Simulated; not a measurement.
# Timings for ZnIn15O23: PBE, HSE06 and more

The system is a supercell of composition ZnIn15O23 with a charge of −1 per cell. A run at the HSE06 level (39 atoms, 1×1×1 shifted k mesh) needed 32 s, on 8 threads of an Intel Xeon Platinum 8488C (Sapphire Rapids), building on an earlier run.

Cell: 39 atoms, edges of 8.910 Å, angles of 109.5°, 13.96 Å³ per atom. Single points with forces, computed with an electronic-structure code. Settings: a 1×1×1 shifted k mesh; no spin polarisation. Hardware for each run: 8 threads of an Intel Xeon Platinum 8488C (Sapphire Rapids).

| Method | Basis | Gap (eV) | Largest force (eV/Å) | Wall time | Notes |
| --- | --- | --- | --- | --- | --- |
| PBE | PAW (an earlier set), 550 eV | 1.62 | 0.019 | 4.4 s |  |
| r²SCAN | PAW (an earlier set), 500 eV | 1.95 | 0.167 | 5.5 s |  |
| HSE06 | PAW (an earlier set), 420 eV | 2.52 | 0.253 | 32 s | started from an earlier run; also populations and analysis of states |

No ratio to PBE is drawn for r²SCAN or HSE06, since the runs differ in settings.

The HSE06 run was launched with `dft run input.yaml --threads 8 --pin off --max-ram 18841MiB --backend cpu --events-out ev --progress --plain --runs-dir out`.

Times are wall-clock times, each measured once on a shared host, where other jobs can slow it. The program was a development build of December 2026, and later builds may differ in speed. Gaps lie between the cell's highest filled and lowest empty level on the k mesh. The 1×1×1 mesh is coarse, and a denser one would cost more. The results hold for the settings shown, and need not be converged.
